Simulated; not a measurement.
# AlBr: results and run times by method

AlBr has 2 atoms, and is taken here as neutral and with spin multiplicity 3, which need not be its ground state. A run at the CCSD(T)/def2-QZVPP level (159 basis functions) finished in 63 s, on 1 thread of an Arm Neoverse V1.

Neighbour distances: Al–Br 2.32 Å. Single points, computed with an electronic-structure code. Settings: def2-QZVPP (159 functions). Each run used 1 thread of an Arm Neoverse V1.

| Method | Energy (hartree) | Correlation energy (hartree) | Wall time | Notes |
| --- | --- | --- | --- | --- |
| BLYP | −2816.63480 | – | 21 s | unrestricted |
| PBE | −2816.08257 | – | 19 s | unrestricted |
| B97M-V | −2816.06800 | – | 94 s | unrestricted |
| r²SCAN | −2816.56258 | – | 17 s | unrestricted |
| HF | −2814.38259 | – | 7.0 s | unrestricted |
| B3LYP | −2816.64844 | – | 12 s | unrestricted |
| PBE0 | −2816.19087 | – | 11 s | unrestricted |
| ωB97M-V | −2816.43022 | – | 27 s | unrestricted |
| B2PLYP | −2816.06803 | – | 17 s | 19 frozen orbitals; unrestricted |
| CCSD(T) | −2814.62076 | −0.23924 | 63 s | 19 frozen orbitals; restricted open-shell |

No ratio to PBE is drawn for the higher levels, because of different settings or searches for a lower state.

The CCSD(T) run was launched with `dft run in.yaml --threads 1 --pin off --events-out ev --progress --plain --max-ram 2393MiB`.

Times are wall-clock times, each measured once on a host shared with other jobs, which makes it rough. The times of the program are those of a development build of December 2026. Unless noted, its times include a search for a lower state from other starts. The results hold for the settings shown, and need not be converged.
